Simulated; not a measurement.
# SiCl2F2: results and run times by method

SiCl2F2 has 5 atoms, and is taken here with a charge of −1 and with spin multiplicity 2. A run at the PBE0-D4/def2-TZVPD level (215 basis functions) finished in 7.5 s, on 4 threads of an Arm Neoverse V2, building on an earlier run.

Neighbour distances: Si–Cl 2.02 Å, Si–F 1.60 Å. Single points, computed with an electronic-structure code. Settings: def2-TZVPD (215 functions); unrestricted; no search from other starts; started from an earlier run. Each one ran with 4 threads of an Arm Neoverse V2.
- PBE-D4: 3.7 s; energy −1409.23866 hartree
- r²SCAN-D4: 9.5 s; energy −1409.77521 hartree
- PBE0-D4: 7.5 s; energy −1409.33010 hartree

No ratio to PBE-D4 is drawn for r²SCAN-D4 or PBE0-D4, because of a start from an earlier run. The highest filled level lies above zero in at least one run, where the extra charge is then held only by the finite basis.

The PBE0-D4 run was launched with `dft run in.yaml --threads 4 --pin off --events-out ev --progress --plain --max-ram 3916MiB`.

Times are wall-clock times, each measured once on a shared host, where other jobs can slow it. The program was a development build of December 2026, and later builds may differ in speed. Results belong to these settings; their convergence is not shown here.
